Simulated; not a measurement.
# How long does HSE06 take for Zr31ZnO64?

The system is a supercell of composition Zr31ZnO64 with a charge of −2 per cell. A run at the HSE06 level (96 atoms, 1×1×1 shifted k mesh) needed 34 s, on one NVIDIA GB200 GPU and 8 threads of an Arm Neoverse V2. Every run below took under a minute.

Cell: 96 atoms, edges of 10.256, 10.423 and 10.590 Å, angles of 90°, 99.6° and 90°, 11.63 Å³ per atom. Single point with forces, populations and analysis of states, run with an electronic-structure code. Settings: plane waves to 420 eV with PAW; a 1×1×1 shifted k mesh; no spin polarisation; symmetry off. HSE06 took 34 s on one NVIDIA GB200 GPU and 8 threads of an Arm Neoverse V2. Result: gap 5.37 eV, largest force 0.352 eV/Å.

Starting cell: 96 atoms, edges of 10.256, 10.423 and 10.590 Å, angles of 90°, 99.6° and 90°, 11.63 Å³ per atom. Its atoms' positions may differ from those above. Relaxation of the atoms, computed with an electronic-structure code. Further output: populations. Settings: plane waves to 420 eV with PAW; a 1×1×1 shifted k mesh; no spin polarisation; symmetry off. PBEsol took 7.8 s on one NVIDIA GB200 GPU and 8 threads of an Arm Neoverse V2. Result: gap 3.71 eV.

The HSE06 run was launched with `dft run in.yaml --threads 8 --pin off --max-ram 118750MiB --runs-dir r --events-out ev --progress --plain --backend cuda --devices 0, --max-vram 170GiB`.

Each time is the wall time of a single run on a shared host, where other jobs can slow it. Other jobs may have used the GPU too. The times of the program are those of a development build of December 2026. Gaps lie between the cell's highest filled and lowest empty level on the k mesh. Results belong to these settings; their convergence is not shown here.
